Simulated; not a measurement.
How long does CCSD(T) take for C2H4Cl?

C2H4Cl (SMILES C=C.[Cl-]) has 7 atoms, and is taken here with a charge of −1 and with spin multiplicity 1. A run at the CCSD(T)/def2-TZVPPD level (193 basis functions) finished in 36 s, on 2 threads of an Arm Neoverse V2. Every run below took under a minute.

Neighbour distances: C–C 1.33 Å, C–H 1.09 Å. No bond of normal length joins Cl and C2H4, which come within 2.47 Å. Single points, run with an electronic-structure code. Hardware for each run: 2 threads of an Arm Neoverse V2.

Method     Basis                        Energy (hartree)  Correlation energy (hartree)  HOMO–LUMO gap (eV)  Wall time  Notes
PBE-D4     def2-TZVPPD (193 functions)  −538.60733        –                             –                   2.0 s
revPBE-D4  def2-TZVPPD (193 functions)  −538.81174        –                             –                   1.6 s
B97M-V     def2-TZVPPD (193 functions)  −538.78815        –                             –                   6.5 s
r²SCAN-D4  def2-TZVPPD (193 functions)  −538.82198        –                             –                   3.0 s
HF         STO-3G (23 functions)        −531.56250        –                             –                   0.10 s
HSE06-D4   def2-TZVPPD (193 functions)  −538.64066        –                             –                   2.5 s
PBE0-D4    def2-TZVPPD (193 functions)  −538.65382        –                             4.90                2.1 s
ωB97M-V    def2-TZVPPD (193 functions)  −538.83613        –                             –                   7.0 s
B2PLYP     def2-TZVPPD (193 functions)  −538.70288        –                             –                   4.1 s      7 frozen orbitals
MP2        def2-QZVPPD (337 functions)  −538.23512        −0.58391                      –                   13 s       7 frozen orbitals
CCSD(T)    def2-TZVPPD (193 functions)  −538.24309        −0.60746                      –                   36 s       7 frozen orbitals

With matching settings and hardware, ωB97M-V/def2-TZVPPD took about 3.5 times as long as PBE-D4/def2-TZVPPD, B2PLYP/def2-TZVPPD about 2.0 times and CCSD(T)/def2-TZVPPD about 18 times. No ratio to PBE-D4/def2-TZVPPD is drawn for MP2/def2-QZVPPD, since the runs differ in settings.

The CCSD(T)/def2-TZVPPD run was launched with:
    dft run in.yaml --threads 2 --pin off --events-out ev --progress --plain --max-ram 5222MiB

Each time is the wall time of a single run on a shared host, where other jobs can slow it. The program was a development build of December 2026, and later builds may differ in speed. Unless noted, its times include a search for a lower state from other starts. Results belong to these settings; their convergence is not shown here.
